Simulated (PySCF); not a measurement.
# C5H7NS at 2 levels of theory: results, times and hardware

C5H7NS (SMILES C#CC(=S)N(C)C) has 14 atoms, and is taken here as neutral and with spin multiplicity 1. An NMR calculation at the PBE0/pcSseg-1 level (161 basis functions) finished in 21 s in PySCF, on 1 thread of an AMD EPYC 7R13 (Zen 3).

Neighbour distances: C–S 1.66 Å, C–N 1.34 to 1.44 Å, C–C 1.20 to 1.41 Å, C–H 1.05 to 1.09 Å. NMR calculations, computed with PySCF 2.14.0 (with in-house routines). Settings: pcSseg-1 (161 functions); density fitting. Hardware for each run: 1 thread of an AMD EPYC 7R13 (Zen 3).
- LDA: 20 s; mean C shielding 92.2 ppm, mean H shielding 27.57 ppm, HOMO–LUMO gap 2.38 eV
- PBE0 (also field gradients and fields on a grid): 21 s; mean C shielding 97.1 ppm, mean H shielding 28.06 ppm, HOMO–LUMO gap 4.35 eV

No cost ratio is given, since the runs differ in settings.

Times are wall-clock times, each measured once on a shared host, where other jobs can slow it. The results hold for the settings shown, and need not be converged.
